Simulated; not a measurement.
# The cost of calculations on C4H4BBrO

C4H4BBrO (SMILES OB1C=CC(Br)=C1) has 11 atoms, and is taken here as neutral and with spin multiplicity 1. A run at the CCSD(T)/def2-SVP level (136 basis functions) finished in 23 s, on 2 threads of an AMD EPYC 9R45 (Zen 5). Every run below took under a minute.

Neighbour distances include: C–Br 1.89 Å, B–O 1.35 Å, C–C 1.35 to 1.51 Å, B–C 1.59 Å. Single points, computed with an electronic-structure code. Each one ran with 2 threads of an AMD EPYC 9R45 (Zen 5).

| Method | Basis | Energy (hartree) | Correlation energy (hartree) | Wall time | Notes |
| --- | --- | --- | --- | --- | --- |
| MP2 | def2-TZVPP (290 functions) | −2827.10472 | −1.22699 | 8.7 s | 15 frozen orbitals |
| CCSD(T) | def2-SVP (136 functions) | −2826.35522 | −1.08130 | 23 s | 15 frozen orbitals |

No cost ratio is given, since the runs differ in settings.

Another geometry was used too. Neighbour distances include: C–Br 1.89 Å, B–O 1.32 Å, C–C 1.33 to 1.48 Å, B–C 1.59 Å. Single point, run with an electronic-structure code. Settings: def2-SVP (136 functions); no search from other starts. r²SCAN-D4 took 1.5 s on 2 threads of an AMD EPYC 9R45 (Zen 5). Result: energy −2828.42169 hartree, HOMO–LUMO gap 2.57 eV.

The CCSD(T)/def2-SVP run was launched with `dft run input.yaml --threads 2 --pin off --max-ram 5220MiB --events-out events.jsonl --progress --plain --runs-dir runs`.

Times are wall-clock times, each measured once on a shared host, where other jobs can slow it. The program was a development build of December 2026, and later builds may differ in speed. Unless noted, its times include a search for a lower state from other starts. The results hold for the settings shown, and need not be converged.
